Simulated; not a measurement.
# How long does HSE06 take for GaBiO3?

The system is a crystal of composition GaBiO3. A run at the HSE06 level (10 atoms, 4×4×4 k mesh) took 5.6 min, on 4 threads of an Intel Xeon at 2.5 GHz (Skylake/Cascade Lake).

Cell: 10 atoms, space group R3c, edges of 5.584 Å, angles of 59.3°, 12.13 Å³ per atom. Single points with forces, stress and bands on a path, computed with an electronic-structure code. Settings: no spin polarisation. Each run used 4 threads of an Intel Xeon at 2.5 GHz (Skylake/Cascade Lake).

| Method | Basis | k mesh | Gap (eV) | Pressure (GPa) | Largest force (eV/Å) | Wall time | Notes |
| --- | --- | --- | --- | --- | --- | --- | --- |
| PBE | PAW, 420 eV | 6×6×6 | 3.20 | 6.5 | 0.360 | 18 s |  |
| r²SCAN | PAW, 500 eV | 6×6×6 | 3.64 | 0.0 | 0.001 | 25 s | also fields on a grid |
| HSE06 | PAW, 420 eV | 4×4×4 | 4.31 | −1.1 | 0.332 | 5.6 min | also fields on a grid |
| PBE0 | PAW, 420 eV | 4×4×4 | 5.01 | −1.1 | 0.323 | 5.6 min | also fields on a grid |

No ratio to PBE is drawn for r²SCAN, HSE06 or PBE0, since the runs differ in settings.

Starting cell: 10 atoms, space group R3c, edges of 5.671 Å, angles of 59.1°, 12.65 Å³ per atom. Relaxations of cell and atoms, computed with an electronic-structure code. Settings: a 6×6×6 k mesh; no spin polarisation. Hardware for each run: 4 threads of an Intel Xeon at 2.5 GHz (Skylake/Cascade Lake).

| Method | Basis | Relaxed volume (Å³/atom) | Gap (eV) | Wall time |
| --- | --- | --- | --- | --- |
| PBEsol | PAW, 420 eV | 12.04 | 3.08 | 87 s |
| r²SCAN | PAW, 500 eV | 12.13 | 3.64 | 2.7 min |

No ratio is drawn from the two times, since the runs differ in settings.

The HSE06 run was launched with `dft run input.yaml --threads 4 --pin off --max-ram 6451MiB --backend cpu --events-out ev --progress --plain --runs-dir out`.

Times are wall-clock times, each measured once on a host shared with other jobs, which makes it rough. The times of the program are those of a development build of December 2026. Gaps are read on the k mesh, which can miss the band edges. The results hold for the settings shown, and need not be converged.
